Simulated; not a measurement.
C2HFIn: results and run times by method

C2HFIn has 5 atoms, and is taken here as neutral and with spin multiplicity 2. A run at the CCSD(T)/def2-SVP level (73 basis functions) took 23 s, on 1 thread of an Arm Neoverse V1. Every run below took under a minute.

Neighbour distances: In–C 2.30 to 2.72 Å, C–F 1.31 Å, C–C 1.30 Å, C–H 1.10 Å. Single points, computed with an electronic-structure code. Settings: unrestricted; core potential. Each one ran with 1 thread of an Arm Neoverse V1.

Method   Basis                       Energy (hartree)  Correlation energy (hartree)  Wall time  Notes
MP2      def2-TZVPP (157 functions)  −365.73967        −0.79695                      14 s       7 frozen orbitals
CCSD(T)  def2-SVP (73 functions)     −365.25594        −0.53260                      23 s       7 frozen orbitals

No cost ratio is given, since the runs differ in settings.

Another geometry was used too. Neighbour distances: In–C 2.41 to 2.44 Å, C–F 1.37 Å, C–C 1.28 Å, C–H 1.08 Å. Single point, computed with an electronic-structure code. Settings: def2-SVP (73 functions); unrestricted; no search from other starts; core potential. r²SCAN-D4 took 5.4 s on 1 thread of an Arm Neoverse V1. Result: energy −366.52231 hartree.

The CCSD(T)/def2-SVP run was launched with:
    dft run input.yaml --threads 1 --pin off --max-ram 2610MiB --events-out events.jsonl --progress --plain --runs-dir runs

Times are wall-clock times, each measured once on a host shared with other jobs, which makes it rough. The program was a development build of December 2026, and later builds may differ in speed. Unless noted, its times include a search for a lower state from other starts. The results hold for the settings shown, and need not be converged.
